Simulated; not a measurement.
The cost of calculations on Ta24N39

The system is a supercell of composition Ta24N39. A run at the HSE06 level (63 atoms, 1×1×1 shifted k mesh) needed 42 s, on one NVIDIA H100 GPU and 4 threads of an AMD EPYC 7R13 (Zen 3).

Cell: 63 atoms, edges of 7.755, 10.212 and 10.235 Å, angles of 90°, 12.87 Å³ per atom. Single points with forces, computed with an electronic-structure code. Settings: a 1×1×1 shifted k mesh; spin-polarised; total moment held. Each run used one NVIDIA H100 GPU and 4 threads of an AMD EPYC 7R13 (Zen 3).

Method  Basis                         Gap (eV)  Largest force (eV/Å)  Net moment (μB)  Wall time
LDA     PAW (an earlier set), 420 eV  0.07      0.257                 1.00             8.6 s
r²SCAN  PAW (an earlier set), 500 eV  0.21      0.242                 1.00             18 s
HSE06   PAW (an earlier set), 420 eV  0.59      0.316                 1.00             42 s

No ratio to LDA is drawn for r²SCAN or HSE06, because of different settings or searches for a lower state. The gap is 0.52 eV wider with HSE06 than with LDA. At one k point in this cell, the results of HSE06 may be off.

Times are wall-clock times, each measured once on a shared host, where other jobs can slow it. Other jobs may have used the GPU too. The program was a development build of December 2026, and later builds may differ in speed. With spin, its times can include a search for a lower state. Gaps lie between the cell's highest filled and lowest empty level on the k mesh. The 1×1×1 mesh is coarse, and a denser one would cost more. The results hold for the settings shown, and need not be converged.
